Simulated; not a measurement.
# The cost of calculations on BSi4

BSi4 has 5 atoms, and is taken here with a charge of +1 and with spin multiplicity 3, which need not be its ground state. A run at the CCSD(T)/def2-TZVPP level (199 basis functions) needed 5.2 min, on 4 threads of an AMD EPYC 7B13 (Zen 3), building on an earlier run. Every run below took under ten minutes.

Neighbour distances: Si–Si 2.38 to 2.39 Å, B–Si 1.92 to 2.11 Å. Single points, computed with an electronic-structure code. Settings: unrestricted; no search from other starts. Hardware for each run: 4 threads of an AMD EPYC 7B13 (Zen 3).

| Method | Basis | Energy (hartree) | Correlation energy (hartree) | Wall time | Notes |
| --- | --- | --- | --- | --- | --- |
| PBE-D4 | def2-TZVP (179 functions) | −1181.86101 | – | 2.1 s | started from an earlier run |
| r²SCAN-D4 | def2-TZVP (179 functions) | −1182.33525 | – | 6.0 s | started from an earlier run |
| HF | STO-3G (41 functions) | −1166.41991 | – | 0.35 s |  |
| PBE0-D4 | def2-TZVP (179 functions) | −1181.94538 | – | 3.9 s | started from an earlier run |
| r²SCAN0-D4 | def2-TZVP (179 functions) | −1182.30591 | – | 7.5 s | started from an earlier run |
| ωB97X-V | def2-TZVP (179 functions) | −1182.21935 | – | 21 s | started from an earlier run |
| MP2 | def2-TZVP (179 functions) | −1180.50434 | −0.48048 | 3.7 s | 21 frozen orbitals; started from an earlier run |
| CCSD(T) | def2-TZVPP (199 functions) | −1180.58851 | −0.56440 | 5.2 min | 21 frozen orbitals; started from an earlier run |

No ratio to PBE-D4/def2-TZVP is drawn for the higher levels, because of different settings or a start from an earlier run. ⟨S²⟩ of the unrestricted determinant reaches 2.28, against 2.00 for a pure spin state. The T1 diagnostic reaches 0.060, so coupled cluster is less dependable here than usual.

The CCSD(T)/def2-TZVPP run was launched with `dft run in.yaml --threads 4 --pin off --events-out ev --progress --plain --max-ram 4787MiB`.

Each time is the wall time of a single run on a shared host, where other jobs can slow it. The times of the program are those of a development build of December 2026. Results belong to these settings; their convergence is not shown here.
